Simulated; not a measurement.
# The cost of calculations on Sr4Te4

Sr4Te4 has 8 atoms, and is taken here with a charge of +1 and with spin multiplicity 2. A run at the PBE0-D4/def2-SVP level (196 basis functions) finished in 30 s, on 4 threads of an Arm Neoverse V1.

Neighbour distances: Sr–Te 3.04 Å. Single points, run with an electronic-structure code. Settings: def2-SVP (196 functions); unrestricted; no search from other starts; core potential. Each run used 4 threads of an Arm Neoverse V1.

| Method | Energy (hartree) | Wall time | Notes |
| --- | --- | --- | --- |
| LDA | −1193.14362 | 7.0 s | started from an earlier run |
| PBE-D4 | −1195.07933 | 18 s | started from an earlier run |
| PBE0-D4 | −1195.13226 | 30 s |  |

No ratio to PBE-D4 is drawn for PBE0-D4, since the runs differ in settings.

The PBE0-D4 run was launched with `dft run in.yaml --threads 4 --pin off --events-out ev --progress --plain --max-ram 4787MiB`.

Each time is the wall time of a single run on a host shared with other jobs, which makes it rough. The program was a development build of December 2026, and later builds may differ in speed. Results belong to these settings; their convergence is not shown here.
